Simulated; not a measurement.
# What r²SCAN and PBE0 cost for C4H7NSi2

C4H7NSi2 (SMILES C#C[SiH]1C=C[SiH2]N1) has 14 atoms, and is taken here as neutral and with spin multiplicity 3, which need not be its ground state. A run at the PBE0/def2-SVPD level (204 basis functions) finished in 3.0 s, on 4 threads of an AMD EPYC 9R45 (Zen 5). Every run below took under ten seconds.

Neighbour distances include: Si–N 1.74 to 1.75 Å, Si–C 1.84 to 1.88 Å, C–C 1.22 to 1.35 Å, Si–H 1.49 to 1.50 Å. Single point, computed with an electronic-structure code. Settings: def2-SVPD (204 functions); unrestricted. PBE0 took 3.0 s on 4 threads of an AMD EPYC 9R45 (Zen 5). Result: energy −789.38231 hartree.

Another geometry was used too. Neighbour distances include: Si–N 1.73 to 1.74 Å, Si–C 1.86 to 1.88 Å, C–C 1.20 to 1.33 Å, Si–H 1.47 Å. Single point, run with an electronic-structure code. Settings: def2-SVP (141 functions); unrestricted; no search from other starts. r²SCAN-D4 took 1.3 s on 4 threads of an AMD EPYC 9R45 (Zen 5). Result: energy −789.68446 hartree.

The PBE0/def2-SVPD run was launched with `dft run input.yaml --threads 4 --pin off --max-ram 7830MiB --events-out events.jsonl --progress --plain --runs-dir runs`.

Each time is the wall time of a single run on a host shared with other jobs, which makes it rough. The program was a development build of December 2026, and later builds may differ in speed. Unless noted, its times include a search for a lower state from other starts. Results belong to these settings; their convergence is not shown here.
